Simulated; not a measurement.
# GaSi2H7O: results and run times by method

GaSi2H7O (SMILES [SiH3][SiH2][O][GaH2]) has 11 atoms, and is taken here as neutral and with spin multiplicity 1. A run at the CCSD(T)/def2-TZVPP level (261 basis functions) needed 1.9 min, on 4 threads of an Intel Xeon Platinum 8375C (Ice Lake).

Neighbour distances include: Ga–O 1.79 Å, Si–Si 2.34 Å, Si–O 1.63 Å, Ga–H 1.56 Å. Single points, computed with an electronic-structure code. Hardware for each run: 4 threads of an Intel Xeon Platinum 8375C (Ice Lake).

| Method | Basis | Energy (hartree) | Correlation energy (hartree) | HOMO–LUMO gap (eV) | Dipole (D) | Wall time | Notes |
| --- | --- | --- | --- | --- | --- | --- | --- |
| BLYP-D4 | def2-TZVPP (261 functions) | −2583.42886 | – | 4.10 | – | 2.0 s |  |
| revPBE-D4 | def2-TZVPP (261 functions) | −2583.10195 | – | 4.24 | – | 1.9 s |  |
| B97M-V | def2-TZVPP (261 functions) | −2582.83676 | – | 4.58 | – | 7.0 s |  |
| r²SCAN-D4 | def2-TZVPP (261 functions) | −2583.26988 | – | 4.73 | 1.59 | 4.4 s | also forces |
| HSE06-D4 | def2-TZVPP (261 functions) | −2582.77367 | – | 5.36 | – | 5.5 s |  |
| PBE0-D4 | def2-TZVPP (261 functions) | −2582.79212 | – | 6.12 | – | 3.2 s |  |
| r²SCANh-D4 | def2-TZVPP (261 functions) | −2583.25153 | – | 5.43 | – | 4.9 s |  |
| B2PLYP | def2-TZVPP (261 functions) | −2582.71114 | – | – | – | 7.5 s | 20 frozen orbitals |
| MP2 | def2-QZVPP (496 functions) | −2581.23338 | −1.00345 | – | – | 24 s | 20 frozen orbitals |
| RPA@PBE | def2-TZVPP (261 functions) | −2581.32887 | −1.24357 | – | – | 6.5 s | 20 frozen orbitals |
| CCSD(T) | def2-TZVPP (261 functions) | −2580.95896 | −0.79219 | – | – | 1.9 min | 20 frozen orbitals |

At the same numerical settings on the same kind of machine, B2PLYP/def2-TZVPP took about 3.7 times as long as BLYP-D4/def2-TZVPP, RPA@PBE/def2-TZVPP about 3.2 times and CCSD(T)/def2-TZVPP about 55 times. No ratio to BLYP-D4/def2-TZVPP is drawn for r²SCAN-D4/def2-TZVPP or MP2/def2-QZVPP, since the runs differ in settings.

The CCSD(T)/def2-TZVPP run was launched with `dft run in.yaml --threads 4 --pin off --events-out ev --progress --plain --max-ram 10444MiB`.

Each time is the wall time of a single run on a host shared with other jobs, which makes it rough. The program was a development build of December 2026, and later builds may differ in speed. Unless noted, its times include a search for a lower state from other starts. Results belong to these settings; their convergence is not shown here.
